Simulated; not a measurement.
NaIn15P15: results and run times by method

The system is a supercell of composition NaIn15P15. A run at the HSE06 level (31 atoms, 1×1×1 shifted k mesh) took 41 s, on one NVIDIA H100 GPU and 2 threads of an AMD EPYC 7R13 (Zen 3), building on an earlier run. Every run below took under a minute.

Cell: 31 atoms, edges of 10.233 Å, angles of 109.5°, 26.61 Å³ per atom. Single points with forces, run with an electronic-structure code. Settings: a 1×1×1 shifted k mesh; spin-polarised; total moment held. Hardware for each run: one NVIDIA H100 GPU and 2 threads of an AMD EPYC 7R13 (Zen 3).

Method  Basis                         Gap (eV)  Largest force (eV/Å)  Net moment (μB)  Wall time  Notes
PBE     PAW (an earlier set), 550 eV  0.09      0.017                 1.00             3.1 s
r²SCAN  PAW (an earlier set), 500 eV  0.17      0.141                 1.00             3.1 s
HSE06   PAW (an earlier set), 420 eV  –         0.241                 –                41 s       started from an earlier run; also populations, field gradients and analysis of states

No ratio to PBE is drawn for r²SCAN or HSE06, since the runs differ in settings. At one k point in this cell, the results of HSE06 may be off.

Each time is the wall time of a single run on a host shared with other jobs, which makes it rough. Other jobs may have used the GPU too. The program was a development build of December 2026, and later builds may differ in speed. With spin, its times can include a search for a lower state. Gaps lie between the cell's highest filled and lowest empty level on the k mesh. The 1×1×1 mesh is coarse, and a denser one would cost more. Results belong to these settings; their convergence is not shown here.
